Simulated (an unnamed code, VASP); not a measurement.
The cost of calculations on Sn

The system is a crystal of composition Sn. A run at the r²SCAN level (3 atoms, 14×14×6 k mesh) needed 36 min in VASP, with 1 MPI rank on an AMD EPYC (Zen 5).

Starting cell: 2 atoms, space group R-3m, edges of 3.633, 3.633 and 5.394 Å, angles of 109.6°, 109.6° and 60°, 28.41 Å³ per atom. Relaxation of cell and atoms, run with the unnamed code. Settings: plane waves to 420 eV with PAW; a 6×6×4 k mesh; no spin polarisation; PBE-D3(BJ). Result: relaxed volume 35.49 Å³/atom, no gap.

Another cell: 3 atoms, edges of 3.362, 3.362 and 8.548 Å, angles of 101.3°, 101.3° and 60.1°, 27.18 Å³ per atom. Single point with forces and stress, computed with VASP 6.6.1. Settings: plane waves to 550 eV with PAW (Sn_d); a 14×14×6 k mesh; no spin polarisation. r²SCAN took 36 min with 1 MPI rank on an AMD EPYC (Zen 5). Result: no gap, pressure 0.0 GPa.

The time of r²SCAN includes a first step with PBE, which took 6.4 min.

Each step of the r²SCAN run was launched with:
    mpirun -np 1 vasp_std > vasp.out

Each time is the wall time of a single run on a shared host, where other jobs can slow it. Results belong to these settings; their convergence is not shown here.
